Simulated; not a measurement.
# The cost of calculations on CH6OSSn

CH6OSSn (SMILES C[O][SnH2][SH]) has 10 atoms, and is taken here as neutral and with spin multiplicity 1. A run at the CCSD(T)/def2-TZVPP level (238 basis functions) took 1.7 min, on 4 threads of an Intel Xeon Platinum 8488C (Sapphire Rapids). Every run below took under five minutes.

Neighbour distances include: Sn–S 2.40 Å, Sn–O 1.96 Å, C–O 1.40 Å, Sn–H 1.69 to 1.71 Å. Single points, computed with an electronic-structure code. Settings: core potential. Each one ran with 4 threads of an Intel Xeon Platinum 8488C (Sapphire Rapids).

| Method | Basis | Energy (hartree) | Correlation energy (hartree) | HOMO–LUMO gap (eV) | Dipole (D) | Wall time | Notes |
| --- | --- | --- | --- | --- | --- | --- | --- |
| LDA | def2-TZVPP (238 functions) | −726.85499 | – | 4.49 | – | 1.4 s |  |
| revPBE-D4 | def2-TZVPP (238 functions) | −729.46252 | – | 4.63 | – | 1.4 s |  |
| B97M-V | def2-TZVPP (238 functions) | −729.38923 | – | 5.34 | – | 4.9 s |  |
| r²SCAN-D4 | def2-TZVPP (238 functions) | −729.49952 | – | 5.20 | 1.65 | 2.8 s | also forces |
| HSE06-D4 | def2-TZVPP (238 functions) | −729.23153 | – | 6.20 | – | 2.4 s |  |
| PBE0-D4 | def2-TZVPP (238 functions) | −729.24718 | – | 6.97 | – | 2.3 s |  |
| r²SCANh-D4 | def2-TZVPP (238 functions) | −729.47956 | – | 6.10 | – | 3.2 s |  |
| PBE-QIDH | def2-TZVPP (238 functions) | −728.94487 | – | – | – | 4.0 s | 11 frozen orbitals |
| MP2 | def2-QZVPP (446 functions) | −728.38668 | −1.18459 | – | – | 15 s | 11 frozen orbitals |
| RPA@PBE | def2-TZVPP (238 functions) | −728.58239 | −1.46258 | – | – | 4.3 s | 11 frozen orbitals |
| CCSD(T) | def2-TZVPP (238 functions) | −728.17632 | −0.99377 | – | – | 1.7 min | 11 frozen orbitals |

With matching settings and hardware, PBE-QIDH/def2-TZVPP took about 2.7 times as long as LDA/def2-TZVPP, RPA@PBE/def2-TZVPP about 3.0 times and CCSD(T)/def2-TZVPP about 71 times. No ratio to LDA/def2-TZVPP is drawn for r²SCAN-D4/def2-TZVPP or MP2/def2-QZVPP, since the runs differ in settings.

Another geometry was used too. Neighbour distances include: Sn–S 2.38 Å, Sn–O 1.97 Å, C–O 1.40 Å, Sn–H 1.70 to 1.71 Å. Single points, run with an electronic-structure code. Settings: core potential.

| Method | Basis | Energy (hartree) | Correlation energy (hartree) | HOMO–LUMO gap (eV) | Dipole (D) | Wall time | Hardware | Notes |
| --- | --- | --- | --- | --- | --- | --- | --- | --- |
| PBE-D4 | def2-TZVPP (238 functions) | −729.19531 | – | 4.56 | 1.88 | 3.7 s | 2 threads, AMD EPYC 7R13 (Zen 3) | also forces |
| MP2 | def2-QZVPP (446 functions) | −728.38439 | −1.18366 | – | – | 4.1 s | 1 × NVIDIA H100 + 2 threads, AMD EPYC 7R13 (Zen 3) | 11 frozen orbitals |
| CCSD(T) | def2-TZVPP (238 functions) | −728.17417 | −0.99306 | – | – | 3.0 s | 1 × NVIDIA H100 + 2 threads, AMD EPYC 7R13 (Zen 3) | 11 frozen orbitals |

No ratio to PBE-D4/def2-TZVPP is drawn for MP2/def2-QZVPP or CCSD(T)/def2-TZVPP, since the runs differ in hardware and settings.

Neighbour distances at the start include: Sn–S 2.37 Å, Sn–O 2.00 Å, C–O 1.40 Å, Sn–H 1.72 Å. Geometry optimisation, run with an electronic-structure code. Settings: def2-TZVP (185 functions); core potential. PBE0-D4 took 57 s on one NVIDIA H100 GPU and 2 threads of an AMD EPYC 7R13 (Zen 3). Result: energy −729.24279 hartree, dipole 2.06 D.

The CCSD(T)/def2-TZVPP (CPU) run was launched with `dft run in.yaml --threads 4 --pin off --events-out ev --progress --plain --max-ram 10444MiB`.

Each time is the wall time of a single run on a host shared with other jobs, which makes it rough. Other jobs may have used the GPU too. The program was a development build of December 2026, and later builds may differ in speed. Unless noted, its times include a search for a lower state from other starts. The results hold for the settings shown, and need not be converged.
